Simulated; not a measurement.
# C2H4AlF: results and run times by method

C2H4AlF has 8 atoms, and is taken here as neutral and with spin multiplicity 1. A run at the CCSD(T)/def2-TZVPP level (191 basis functions) took 51 s, on 2 threads of an Arm Neoverse V1. Every run below took under a minute.

Neighbour distances: Al–C 1.98 Å, C–C 1.34 Å, F–H 0.93 Å, C–H 1.09 Å. No bond of normal length joins HF and C2H3Al, which come within 2.57 Å. Single points, computed with an electronic-structure code. Settings: def2-TZVPP (191 functions). Each run used 2 threads of an Arm Neoverse V1.

| Method | Energy (hartree) | Correlation energy (hartree) | HOMO–LUMO gap (eV) | Wall time | Notes |
| --- | --- | --- | --- | --- | --- |
| PBE-D4 | −420.57911 | – | – | 2.1 s |  |
| r²SCAN-D4 | −420.78876 | – | – | 4.3 s |  |
| B3LYP-D4 | −420.95322 | – | – | 2.7 s |  |
| PBE0-D4 | −420.60729 | – | 4.14 | 2.6 s |  |
| ωB97M-V | −420.83351 | – | – | 9.0 s |  |
| CCSD(T) | −420.15546 | −0.71066 | – | 51 s | 8 frozen orbitals |

With matching settings and hardware, r²SCAN-D4 took about 2.1 times as long as PBE-D4, ωB97M-V about 4.4 times and CCSD(T) about 25 times.

The CCSD(T) run was launched with `dft run in.yaml --threads 2 --pin off --events-out ev --progress --plain --max-ram 4352MiB`.

Each time is the wall time of a single run on a host shared with other jobs, which makes it rough. The program was a development build of December 2026, and later builds may differ in speed. Unless noted, its times include a search for a lower state from other starts. The results hold for the settings shown, and need not be converged.
